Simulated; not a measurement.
TiMo4 at 2 levels of theory: results, times and hardware

The system is a crystal of composition TiMo4. A run at the r²SCAN level (5 atoms, 12×12×12 k mesh) finished in 89 s, on 1 thread of an Arm Neoverse V2.

Cell: 5 atoms, space group R-3m, edges of 5.252 Å, angles of 50.2°, 15.76 Å³ per atom. Single points with forces and stress, computed with an electronic-structure code. Settings: a 12×12×12 k mesh; no spin polarisation. Each run used 1 thread of an Arm Neoverse V2.

Method  Basis        Gap (eV)  Pressure (GPa)  Largest force (eV/Å)  Wall time  Notes
PBE     PAW, 420 eV  none      0.0             0.005                 2.3 min    also bands on a path, DOS, Bader charges and populations
r²SCAN  PAW, 500 eV  none      −2.4            0.121                 89 s

No cost ratio is given, since the runs differ in settings.

The r²SCAN run was launched with:
    dft run input.yaml --threads 1 --pin off --max-ram 2560MiB --backend cpu --events-out ev --progress --plain --runs-dir out

Each time is the wall time of a single run on a host shared with other jobs, which makes it rough. The program was a development build of December 2026, and later builds may differ in speed. The results hold for the settings shown, and need not be converged.
